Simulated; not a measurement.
# The cost of calculations on Sr2Se2

Sr2Se2 has 4 atoms, and is taken here as neutral and with spin multiplicity 1. A run at the CCSD(T)/def2-TZVPP level (176 basis functions) finished in 74 s, on 4 threads of an Arm Neoverse V2, building on an earlier run. Every run below took under five minutes.

Neighbour distances: Sr–Sr 3.71 Å, Sr–Se 2.82 Å. Single points, run with an electronic-structure code. Settings: no search from other starts; core potential; started from an earlier run. Each one ran with 4 threads of an Arm Neoverse V2.

| Method | Basis | Energy (hartree) | Correlation energy (hartree) | HOMO–LUMO gap (eV) | Wall time | Notes |
| --- | --- | --- | --- | --- | --- | --- |
| PBE-D4 | def2-TZVP (162 functions) | −4864.02498 | – | 1.99 | 1.8 s |  |
| r²SCAN-D4 | def2-TZVP (162 functions) | −4864.75354 | – | 2.57 | 4.2 s | also forces |
| B3LYP-D4 | def2-TZVP (162 functions) | −4864.83939 | – | 2.90 | 2.8 s |  |
| CAM-B3LYP-D4 | def2-TZVP (162 functions) | −4864.92488 | – | 4.92 | 2.9 s |  |
| PBE0-D4 | def2-TZVP (162 functions) | −4864.16670 | – | 3.36 | 3.2 s |  |
| MP2 | def2-TZVP (162 functions) | −4861.48048 | −0.86313 | – | 1.7 s | 18 frozen orbitals |
| RPA@PBE | def2-TZVP (162 functions) | −4861.83582 | −1.27629 | – | 3.5 s | 18 frozen orbitals |
| CCSD(T) | def2-TZVPP (176 functions) | −4861.62596 | −1.00735 | – | 74 s | 18 frozen orbitals |

No ratio to PBE-D4/def2-TZVP is drawn for the higher levels, because of different settings or a start from an earlier run.

The CCSD(T)/def2-TZVPP run was launched with `dft run in.yaml --threads 4 --pin off --events-out ev --progress --plain --max-ram 4787MiB`.

Each time is the wall time of a single run on a shared host, where other jobs can slow it. The times of the program are those of a development build of December 2026. Results belong to these settings; their convergence is not shown here.
